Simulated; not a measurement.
In64SiP63H: results and run times by method

The system is a supercell of composition In64SiP63H. A run at the HSE06 level (129 atoms, 1×1×1 shifted k mesh) took 1.7 min, on one NVIDIA H100 GPU and 4 threads of an AMD EPYC 7R13 (Zen 3), building on an earlier run.

Cell: 129 atoms, edges of 16.711 Å, angles of 60°, 25.58 Å³ per atom. Single points with forces, computed with an electronic-structure code. Settings: no spin polarisation. Hardware for each run: one NVIDIA H100 GPU and 4 threads of an AMD EPYC 7R13 (Zen 3).

Method  Basis                         k mesh         Gap (eV)  Largest force (eV/Å)  Wall time  Notes
PBE     PAW (an earlier set), 420 eV  2×2×2 shifted  1.09      0.073                 48 s       started from an earlier run; also populations and analysis of states
r²SCAN  PAW (an earlier set), 500 eV  2×2×2 shifted  1.45      0.102                 19 s
HSE06   PAW (an earlier set), 420 eV  1×1×1 shifted  –         0.108                 1.7 min    started from an earlier run; also populations and analysis of states

No ratio to PBE is drawn for r²SCAN or HSE06, since the runs differ in settings. At one k point in this cell, the results of HSE06 may be off.

Each time is the wall time of a single run on a shared host, where other jobs can slow it. Other jobs may have used the GPU too. The program was a development build of December 2026, and later builds may differ in speed. Gaps lie between the cell's highest filled and lowest empty level on the k mesh. The results hold for the settings shown, and need not be converged.
